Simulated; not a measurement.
Si3O3: results and run times by method

Si3O3 has 6 atoms, and is taken here as neutral and with spin multiplicity 1. A run at the CCSD(T)/def2-TZVPP level (219 basis functions) needed 83 s, on 4 threads of an Arm Neoverse V1, building on an earlier run.

Neighbour distances: Si–Si 2.52 Å, Si–O 1.54 to 1.74 Å. Single points, run with an electronic-structure code. Settings: no search from other starts; started from an earlier run. Each run used 4 threads of an Arm Neoverse V1.

Method     Basis                       Energy (hartree)  Correlation energy (hartree)  HOMO–LUMO gap (eV)  Dipole (D)  Wall time  Notes
PBE-D4     def2-TZVP (204 functions)   −1093.75038       –                             1.43                4.36        2.3 s      also forces
r²SCAN-D4  def2-TZVP (204 functions)   −1094.21491       –                             1.68                –           4.3 s
HF         def2-TZVP (204 functions)   −1091.63138       –                             8.88                –           1.7 s
PBE0-D4    def2-TZVP (204 functions)   −1093.80175       –                             3.31                –           3.7 s
PBE-QIDH   def2-TZVP (204 functions)   −1093.49761       –                             –                   –           5.5 s      18 frozen orbitals
CCSD(T)    def2-TZVPP (219 functions)  −1092.68859       −1.05660                      –                   –           83 s       18 frozen orbitals

No ratio to PBE-D4/def2-TZVP is drawn for the higher levels, since the runs differ in settings.

The CCSD(T)/def2-TZVPP run was launched with:
    dft run in.yaml --threads 4 --pin off --events-out ev --progress --plain --max-ram 4787MiB

Each time is the wall time of a single run on a shared host, where other jobs can slow it. The times of the program are those of a development build of December 2026. Results belong to these settings; their convergence is not shown here.
